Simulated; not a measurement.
# LiCoPO4: results and run times by method

The system is a periodic cell of composition LiCoPO4. A run at the r²SCAN level (28 atoms, 4×4×6 k mesh) finished in 5.3 min, on 8 threads of an Intel Xeon 6975P-C (Granite Rapids). Every run below took under ten minutes.

Cell: 28 atoms, space group Pnma, edges of 10.364, 6.004 and 4.737 Å, angles of 90°, 10.53 Å³ per atom. Single points with forces, stress, bands on a path and populations, computed with an electronic-structure code. Settings: a 4×4×6 k mesh; spin-polarised. Each one ran with 8 threads of an Intel Xeon 6975P-C (Granite Rapids).

| Method | Basis | Gap (eV) | Pressure (GPa) | Largest force (eV/Å) | Net moment (μB) | Wall time | Notes |
| --- | --- | --- | --- | --- | --- | --- | --- |
| PBE+U | PAW, 420 eV | 3.00 | 0.0 | 0.001 | 12.00 | 4.0 min | U = 3.3 eV on Co |
| PBEsol+U | PAW, 420 eV | 2.85 | −4.8 | 0.172 | 12.00 | 4.4 min | U = 3.3 eV on Co |
| r²SCAN | PAW, 500 eV | 1.42 | −6.6 | – | 12.00 | 5.3 min |  |

No ratio to PBE+U is drawn for r²SCAN, since the runs differ in settings.

The r²SCAN run was launched with `dft run input.yaml --threads 8 --pin off --max-ram 20480MiB --backend cpu --events-out ev --progress --plain --runs-dir out`.

Each time is the wall time of a single run on a shared host, where other jobs can slow it. The times of the program are those of a development build of December 2026. With spin, its times can include a search for a lower state. Gaps are read on the k mesh, which can miss the band edges. Some runs may not have reached the lowest state. Results belong to these settings; their convergence is not shown here.
